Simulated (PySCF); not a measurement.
# The cost of calculations on C6H7FN2Si

C6H7FN2Si (SMILES Cn1c([SiH3])cc(C#N)c1F) has 17 atoms, and is taken here as neutral and with spin multiplicity 1. An NMR calculation at the PBE0/6-31G* level (158 basis functions) finished in 20 s in PySCF, on 1 thread of an Arm Neoverse V2. Every run below took under a minute.

Neighbour distances include: Si–C 1.87 Å, C–F 1.33 Å, C–N 1.15 to 1.44 Å, C–C 1.37 to 1.42 Å. NMR calculations, run with PySCF 2.14.0 (with in-house routines). Settings: density fitting. Hardware for each run: 1 thread of an Arm Neoverse V2.
- BHandHLYP (cc-pVDZ, 179 functions): 25 s; mean C shielding 97.3 ppm, mean H shielding 27.63 ppm, HOMO–LUMO gap 8.57 eV
- PBE0 (6-31G*, 158 functions): 20 s; mean C shielding 99.6 ppm, mean H shielding 27.97 ppm, HOMO–LUMO gap 6.66 eV

No ratio is drawn from the two times, since the runs differ in settings.

Each time is the wall time of a single run on a host shared with other jobs, which makes it rough. The results hold for the settings shown, and need not be converged.
